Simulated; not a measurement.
Timings for GaPH: PBE, CCSDT(Q) and more

GaPH has 3 atoms, and is taken here with a charge of +1 and with spin multiplicity 5, which need not be its ground state. A run at the CCSDT(Q)/cc-pVDZ level (50 basis functions) finished in 7.0 s, on 1 thread of an Arm Neoverse V2. Every run below took under ten seconds.

Neighbour distances: Ga–P 2.40 Å, Ga–H 1.62 Å. Single points, run with an electronic-structure code. Settings: cc-pVDZ (50 functions); unrestricted. Each run used 1 thread of an Arm Neoverse V2.

Method    Energy (hartree)  Correlation energy (hartree)  Wall time  Notes
LDA       −2262.01720       –                             0.78 s
PBE       −2265.88621       –                             1.3 s
r²SCAN    −2266.29891       –                             4.1 s      also forces
HF        −2264.18804       –                             0.60 s
B3LYP     −2266.40467       –                             2.0 s
PBE0      −2265.95649       –                             2.4 s      also forces
r²SCANh   −2266.28800       –                             4.2 s
B2PLYP    −2265.79336       –                             1.8 s      19 frozen orbitals
RPA@PBE   −2264.38404       −0.22634                      1.5 s      19 frozen orbitals
CCSD      −2264.33483       −0.14678                      2.1 s      14 frozen orbitals
CCSD(T)   −2264.31980       −0.13176                      2.7 s      19 frozen orbitals; also forces
CCSDT(Q)  −2264.32088       −0.13283                      7.0 s      19 frozen orbitals

No ratio to PBE is drawn for the higher levels, because of different settings or searches for a lower state. CCSDT(Q) lies 1.08 millihartree below CCSD(T).

The CCSDT(Q) run was launched with:
    dft run in.yaml --threads 1 --pin off --events-out ev --progress --plain --max-ram 2393MiB

Times are wall-clock times, each measured once on a host shared with other jobs, which makes it rough. The times of the program are those of a development build of December 2026. Unless noted, its times include a search for a lower state from other starts. The results hold for the settings shown, and need not be converged.
